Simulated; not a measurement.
# Timings for B3NH10: PBE, PBE0 and more

B3NH10 has 14 atoms, and is taken here with a charge of +1 and with spin multiplicity 2. A run at the PBE0-D4/def2-TZVP level (184 basis functions) finished in 4.8 s, on 4 threads of an Arm Neoverse V1, building on an earlier run. Every run below took under ten seconds.

Neighbour distances: B–N 1.61 Å, B–B 1.73 to 1.83 Å, N–H 1.02 Å, B–H 1.21 to 1.34 Å. Single points, run with an electronic-structure code. Settings: def2-TZVP (184 functions); unrestricted; no search from other starts; started from an earlier run. Hardware for each run: 4 threads of an Arm Neoverse V1.

| Method | Energy (hartree) | Wall time |
| --- | --- | --- |
| PBE-D4 | −134.79469 | 3.1 s |
| r²SCAN-D4 | −134.90878 | 6.0 s |
| PBE0-D4 | −134.81481 | 4.8 s |

No ratio to PBE-D4 is drawn for r²SCAN-D4 or PBE0-D4, because of a start from an earlier run.

The PBE0-D4 run was launched with `dft run in.yaml --threads 4 --pin off --events-out ev --progress --plain --max-ram 3916MiB`.

Each time is the wall time of a single run on a host shared with other jobs, which makes it rough. The program was a development build of December 2026, and later builds may differ in speed. Results belong to these settings; their convergence is not shown here.
